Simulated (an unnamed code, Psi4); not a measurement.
# The cost of calculations on CH3FSb

CH3FSb (SMILES [CH3][Sb][F]) has 6 atoms, and is taken here as neutral and with spin multiplicity 2. A run at the CCSD(T)/def2-SVP level (69 basis functions) needed 25 s in the unnamed code, on 1 thread of an Intel Xeon Platinum 8488C (Sapphire Rapids).

Neighbour distances: Sb–F 1.93 Å, C–Sb 2.14 Å, C–H 1.09 Å. Single points, computed with the unnamed code. Settings: def2-SVP (69 functions); unrestricted; core potential. Hardware for each run: 1 thread of an Intel Xeon Platinum 8488C (Sapphire Rapids).

| Method | Energy (hartree) | Correlation energy (hartree) | Wall time | Notes |
| --- | --- | --- | --- | --- |
| PBE | −379.73152 | – | 4.8 s |  |
| SVWN5 | −378.50650 | – | 2.7 s |  |
| r²SCAN | −379.91407 | – | 9.3 s |  |
| HF | −378.20282 | – | 2.1 s |  |
| B3LYP | −379.97069 | – | 6.6 s |  |
| HSE06 | −379.74162 | – | 10 s |  |
| PBE0 | −379.74973 | – | 6.6 s |  |
| PBE-QIDH | −379.41297 | – | 9.3 s | 6 frozen orbitals |
| MP2 | −378.63276 | −0.42994 | 2.1 s | 6 frozen orbitals |
| RPA@PBE | −378.86036 | −0.69507 | 8.1 s | 6 frozen orbitals |
| CCSD(T) | −378.67197 | −0.46914 | 25 s | 6 frozen orbitals |

No ratio to PBE is drawn for the higher levels, because of different settings or searches for a lower state. MP2 gives 92 % of the correlation energy of CCSD(T).

The geometry is the same as above. Single points, run with Psi4 1.11. Settings: unrestricted; core potential.

| Method | Basis | Energy (hartree) | Correlation energy (hartree) | Dipole (D) | Notes |
| --- | --- | --- | --- | --- | --- |
| PBE | def2-SVP (69 functions) | −379.73151 | – | 2.30 | also forces |
| TPSS | def2-SVP (69 functions) | −379.81113 | – | 2.33 |  |
| ωB97M-V | def2-SVP (69 functions) | −379.79445 | – | 2.59 |  |
| B2PLYP | def2-SVP (69 functions) | −379.48563 | – | – | 6 frozen orbitals; density fitting for correlation |
| MP2 | def2-SVPD (99 functions) | −378.67849 | −0.45949 | – | 6 frozen orbitals; density fitting; density fitting for correlation; also forces |
| MP3 | def2-SVP (69 functions) | −378.65141 | −0.44858 | – | 6 frozen orbitals |

The CCSD(T)/def2-SVP run was launched with `dft run run.yaml --threads 1 --pin off --max-ram 2610MiB --events-out events.jsonl --progress --plain --runs-dir runs`.

Times are wall-clock times, each measured once on a shared host, where other jobs can slow it. The unnamed code was a development build of December 2026, and later builds may differ in speed. Unless noted, its times include a search for a lower state from other starts. Results belong to these settings; their convergence is not shown here.
